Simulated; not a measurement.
# What r²SCAN and CCSD(T) cost for C2H9AlN2

C2H9AlN2 has 14 atoms, and is taken here as neutral and with spin multiplicity 1. A run at the CCSD(T)/def2-SVP level (119 basis functions) took 5.4 s, on 2 threads of an Intel Xeon 6975P-C (Granite Rapids). Every run below took under ten seconds.

Neighbour distances include: Al–N 2.12 Å, Al–C 1.96 Å, C–N 1.53 Å, Al–H 1.59 Å. Single points, computed with an electronic-structure code. Each one ran with 2 threads of an Intel Xeon 6975P-C (Granite Rapids).

| Method | Basis | Energy (hartree) | Correlation energy (hartree) | Wall time | Notes |
| --- | --- | --- | --- | --- | --- |
| MP2 | def2-TZVPP (292 functions) | −432.72168 | −0.87099 | 5.1 s | 9 frozen orbitals |
| CCSD(T) | def2-SVP (119 functions) | −432.33304 | −0.78364 | 5.4 s | 9 frozen orbitals |

No ratio is drawn from the two times, since the runs differ in settings.

Another geometry was used too. Neighbour distances include: Al–N 2.03 Å, Al–C 1.99 Å, C–N 1.52 Å, Al–H 1.54 Å. Single point, computed with an electronic-structure code. Settings: def2-SVP (119 functions); no search from other starts. r²SCAN-D4 took 1.2 s on 2 threads of an Intel Xeon 6975P-C (Granite Rapids). Result: energy −433.17624 hartree, HOMO–LUMO gap 6.40 eV.

The CCSD(T)/def2-SVP run was launched with `dft run input.yaml --threads 2 --pin off --max-ram 5220MiB --events-out events.jsonl --progress --plain --runs-dir runs`.

Each time is the wall time of a single run on a host shared with other jobs, which makes it rough. The times of the program are those of a development build of December 2026. Unless noted, its times include a search for a lower state from other starts. Results belong to these settings; their convergence is not shown here.
